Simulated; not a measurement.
Li2ZnSi: results and run times by method

The system is a crystal of composition Li2ZnSi. A relaxation of cell and atoms at the r²SCAN level (16 atoms, 12×12×4 k mesh) finished in 9.5 min, on 1 thread of a virtual AMD Turin (Zen 5).

Starting cell: 16 atoms, space group P-3m1, edges of 4.247, 4.247 and 16.448 Å, angles of 90°, 90° and 120°, 16.06 Å³ per atom. Relaxations of cell and atoms, computed with an electronic-structure code. Further output: fields on a grid. Settings: a 12×12×4 k mesh; no spin polarisation.

Method  Basis        Relaxed volume (Å³/atom)  Gap (eV)  Wall time  Hardware
PBE     PAW, 420 eV  15.78                     none      11 min     1 thread, Arm Neoverse V1
r²SCAN  PAW, 500 eV  15.61                     none      9.5 min    1 thread, virtual AMD Turin (Zen 5)

No ratio is drawn from the two times, since the runs differ in hardware and settings.

The r²SCAN run was launched with:
    dft run input.yaml --threads 1 --pin off --max-ram 3072MiB --backend cpu --events-out ev --progress --plain --runs-dir out

Times are wall-clock times, each measured once on a host shared with other jobs, which makes it rough. The program was a development build of December 2026, and later builds may differ in speed. The results hold for the settings shown, and need not be converged.
